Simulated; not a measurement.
The cost of calculations on CHBClGe

CHBClGe has 5 atoms, and is taken here with a charge of +1 and with spin multiplicity 1. A run at the r²SCAN-D4/def2-SVP level (83 basis functions) needed 2.4 s, on 1 thread of an Arm Neoverse V1. Every run below took under ten seconds.

Neighbour distances include: Ge–Cl 2.58 Å, Ge–C 1.88 Å, C–Cl 1.97 Å, B–Cl 1.87 Å. Single points, computed with an electronic-structure code. Each run used 1 thread of an Arm Neoverse V1.

Method     Basis                    Energy (hartree)  Wall time  Notes
r²SCAN-D4  def2-SVP (83 functions)  −2599.83871       2.4 s      no search from other starts
HF         STO-3G (38 functions)    −2568.37355       0.26 s

No ratio is drawn from the two times, since the runs differ in settings.

The r²SCAN-D4/def2-SVP run was launched with:
    dft run input.yaml --threads 1 --pin off --max-ram 2610MiB --events-out events.jsonl --progress --plain --runs-dir runs

Times are wall-clock times, each measured once on a host shared with other jobs, which makes it rough. The program was a development build of December 2026, and later builds may differ in speed. Unless noted, its times include a search for a lower state from other starts. Results belong to these settings; their convergence is not shown here.
